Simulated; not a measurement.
AgC2 at 2 levels of theory: results, times and hardware

The system is a crystal of composition AgC2. A run at the r²SCAN level (3 atoms, 18×18×18 k mesh) took 24 s, on 1 thread of an AMD EPYC 9R45 (Zen 5). Every run below took under a minute.

Starting cell: 3 atoms, space group R3m, edges of 6.647 Å, angles of 22.2°, 12.25 Å³ per atom. Relaxation of cell and atoms, run with an electronic-structure code. Settings: plane waves to 420 eV with PAW; a 6×6×6 k mesh; no spin polarisation. PBE took 12 s on 1 thread of an AMD EPYC 9R45 (Zen 5). Result: relaxed volume 15.85 Å³/atom, no gap.

Another cell: 3 atoms, space group R3m, edges of 8.853 Å, angles of 16.6°, 16.45 Å³ per atom. Single point with forces and stress, computed with an electronic-structure code. Settings: plane waves to 500 eV with PAW; an 18×18×18 k mesh; no spin polarisation. r²SCAN took 24 s on 1 thread of an AMD EPYC 9R45 (Zen 5). Result: no gap, pressure −2.8 GPa.

The r²SCAN run was launched with:
    dft run input.yaml --threads 1 --pin off --max-ram 2560MiB --backend cpu --events-out ev --progress --plain --runs-dir out

Times are wall-clock times, each measured once on a shared host, where other jobs can slow it. The program was a development build of December 2026, and later builds may differ in speed. The 6×6×6 mesh is coarse, and a denser one would cost more. The results hold for the settings shown, and need not be converged.
